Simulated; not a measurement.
# Fe14 at 2 levels of theory: results, times and hardware

The system is a slab of composition Fe14. A run at the r²SCAN level (14 atoms, 9×9×1 k mesh) needed 4.4 min, on 4 threads of an Arm Neoverse V2. Every run below took under five minutes.

Starting cell: 14 atoms, edges of 3.942, 3.942 and 26.460 Å, angles of 90°, 90° and 60°. Relaxation of the atoms, run with an electronic-structure code. Further output: populations. Settings: plane waves to 420 eV with PAW (an earlier set); a 10×10×1 k mesh; spin-polarised. PBEsol took 4.8 min on 4 threads of an Arm Neoverse V2. Result: no gap, net moment 31.44 μB.

Another structure of this composition: 14 atoms, edges of 4.051, 4.051 and 26.751 Å, angles of 90°, 90° and 60°. Single point with forces and populations, run with an electronic-structure code. Settings: plane waves to 500 eV with PAW (an earlier set); a 9×9×1 k mesh; spin-polarised. r²SCAN took 4.4 min on 4 threads of an Arm Neoverse V2. Result: no gap, largest force 0.918 eV/Å, net moment 38.51 μB.

The forces show that the atoms are well away from equilibrium.

The r²SCAN run was launched with `dft run input.yaml --threads 4 --pin off --max-ram 10240MiB --backend cpu --events-out ev --progress --plain --runs-dir out`.

Times are wall-clock times, each measured once on a shared host, where other jobs can slow it. The program was a development build of December 2026, and later builds may differ in speed. With spin, its times can include a search for a lower state. Some runs may not have reached the lowest state. The results hold for the settings shown, and need not be converged.
